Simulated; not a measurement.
# What PBEsol and HSE06 cost for K8NaMg7F24

The system is a supercell of composition K8NaMg7F24 with a charge of −1 per cell. A relaxation of the atoms at the HSE06 level (40 atoms, 1×1×1 shifted k mesh) needed 7.2 s, on one NVIDIA GB200 GPU and 8 threads of an Arm Neoverse V2. Every run below took under ten seconds.

Starting cell: 40 atoms, edges of 7.983 Å, angles of 90°, 12.72 Å³ per atom. Relaxation of the atoms, computed with an electronic-structure code. Further output: populations and analysis of states. Settings: plane waves to 420 eV with PAW; a 1×1×1 shifted k mesh; no spin polarisation; symmetry off. HSE06 took 7.2 s on one NVIDIA GB200 GPU and 8 threads of an Arm Neoverse V2. Result: gap 10.28 eV.

Starting cell: 40 atoms, edges of 7.983 Å, angles of 90°, 12.72 Å³ per atom. Its atoms' positions may differ from those above. Relaxation of the atoms, computed with an electronic-structure code. Further output: populations. Settings: plane waves to 420 eV with PAW; a 1×1×1 shifted k mesh; no spin polarisation; symmetry off. PBEsol took 2.7 s on one NVIDIA GB200 GPU and 8 threads of an Arm Neoverse V2. Result: gap 7.86 eV.

The HSE06 run was launched with `dft run in.yaml --threads 8 --pin off --max-ram 118750MiB --runs-dir r --events-out ev --progress --plain --backend cuda --devices 0, --max-vram 170GiB`.

Times are wall-clock times, each measured once on a shared host, where other jobs can slow it. Other jobs may have used the GPU too. The program was a development build of December 2026, and later builds may differ in speed. Gaps lie between the cell's highest filled and lowest empty level on the k mesh. The 1×1×1 mesh is coarse, and a denser one would cost more. Results belong to these settings; their convergence is not shown here.
